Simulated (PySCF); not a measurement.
# How long does CCSD(T) take for C2H4?

C2H4 has 6 atoms, and is taken here with a charge of +1 and with spin multiplicity 2. A run at the CCSD(T)/ma-def2-TZVP level (94 basis functions) finished in 57 s in PySCF, on 1 thread of an Arm Neoverse V2.

Neighbour distances: C–C 1.35 Å, C–H 1.10 to 1.33 Å. Single points, computed with PySCF 2.14.0 (with in-house routines). Settings: unrestricted. Each run used 1 thread of an Arm Neoverse V2.

| Method | Basis | Energy (hartree) | Correlation energy (hartree) | Wall time | Notes |
| --- | --- | --- | --- | --- | --- |
| HF | ma-def2-TZVP (94 functions) | −77.68618 | – | 0.44 s | density fitting |
| B3LYP-D3(BJ) | def2-TZVP (86 functions) | −78.19966 | – | 1.4 s | density fitting |
| MP2 | ma-def2-TZVP (94 functions) | −77.96092 | −0.27473 | 1.7 s | 2 frozen orbitals |
| CCSD(T) | ma-def2-TZVP (94 functions) | −78.00306 | −0.31687 | 57 s | 2 frozen orbitals |

No ratio to HF/ma-def2-TZVP is drawn for B3LYP-D3(BJ)/def2-TZVP, MP2/ma-def2-TZVP or CCSD(T)/ma-def2-TZVP, since the runs differ in settings. MP2/ma-def2-TZVP gives 87 % of the correlation energy of CCSD(T)/ma-def2-TZVP.

Neighbour distances: C–C 1.35 Å, C–H 1.10 to 1.33 Å. Single point, run with PySCF 2.14.0 (with in-house routines). Settings: def2-TZVP (86 functions); unrestricted; density fitting. OPBE took 2.3 s on 1 thread of an Arm Neoverse V1. Result: energy −78.16491 hartree.

Each time is the wall time of a single run on a shared host, where other jobs can slow it. The results hold for the settings shown, and need not be converged.
